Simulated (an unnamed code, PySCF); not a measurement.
The cost of calculations on C3H9F3Si2

C3H9F3Si2 (SMILES F[Si](F)(F)CCC[SiH3]) has 17 atoms, and is taken here as neutral and with spin multiplicity 1. A run at the CCSD(T)/def2-SVP level (165 basis functions) finished in 18 s in the unnamed code, on 4 threads of an AMD EPYC 9R45 (Zen 5).

Neighbour distances include: Si–F 1.61 Å, Si–C 1.84 to 1.89 Å, C–C 1.53 to 1.54 Å, Si–H 1.49 to 1.50 Å. Single points, computed with the unnamed code. Hardware for each run: 4 threads of an AMD EPYC 9R45 (Zen 5).

Method   Basis                       Energy (hartree)  Correlation energy (hartree)  Wall time  Notes
MP2      def2-TZVPP (396 functions)  −996.97262        −1.51162                      4.2 s      16 frozen orbitals
CCSD(T)  def2-SVP (165 functions)    −995.99698        −1.27203                      18 s       16 frozen orbitals

No cost ratio is given, since the runs differ in settings.

Another geometry was used too. Neighbour distances include: Si–F 1.59 Å, Si–C 1.88 to 1.90 Å, C–C 1.52 to 1.54 Å, Si–H 1.46 to 1.47 Å. NMR calculation with field gradients and fields on a grid, run with PySCF 2.14.0 (with in-house routines). Settings: pcSseg-1 (195 functions); density fitting; PBE0. Result: mean C shielding 167.7 ppm, mean H shielding 29.64 ppm, HOMO–LUMO gap 9.35 eV.

Another geometry was used too. Neighbour distances include: Si–F 1.59 Å, Si–C 1.87 to 1.90 Å, C–C 1.52 to 1.54 Å, Si–H 1.46 Å. Single point, run with the unnamed code. Settings: def2-SVP (165 functions); no search from other starts. r²SCAN-D4 took 0.76 s on 4 threads of an AMD EPYC 9R45 (Zen 5). Result: energy −997.69245 hartree.

The CCSD(T)/def2-SVP run was launched with:
    dft run input.yaml --threads 4 --pin off --max-ram 7830MiB --events-out events.jsonl --progress --plain --runs-dir runs

Times are wall-clock times, each measured once on a shared host, where other jobs can slow it. The times of the unnamed code are those of a development build of December 2026. Unless noted, its times include a search for a lower state from other starts. Results belong to these settings; their convergence is not shown here.
